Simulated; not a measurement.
# How long does RPA@r²SCAN take for C4H6O2Zn?

C4H6O2Zn (SMILES [CH3][Zn-]1[O]C=CC=[O+]1) has 13 atoms, and is taken here as neutral and with spin multiplicity 3, which need not be its ground state. A run at the RPA@r²SCAN/cc-pVDZ level (157 basis functions) needed 27 s, on 8 threads of an Arm Neoverse V1.

Neighbour distances include: Zn–O 1.97 Å, Zn–C 1.94 Å, C–O 1.26 Å, C–C 1.39 Å. Single points, computed with an electronic-structure code. Settings: cc-pVDZ (157 functions); unrestricted. Each one ran with 8 threads of an Arm Neoverse V1.
- revPBE0-D3(BJ)-ATM (also forces): 6.5 s; energy −2085.59585 hartree, dipole 2.62 D
- RPA@r²SCAN (11 frozen orbitals): 27 s; energy −2084.47949 hartree, correlation energy −2.06784 hartree

No cost ratio is given, since the runs differ in settings.

The RPA@r²SCAN run was launched with `dft run in.yaml --threads 8 --pin off --events-out ev --progress --plain --max-ram 18278MiB`.

Times are wall-clock times, each measured once on a host shared with other jobs, which makes it rough. The times of the program are those of a development build of December 2026. Unless noted, its times include a search for a lower state from other starts. The results hold for the settings shown, and need not be converged.
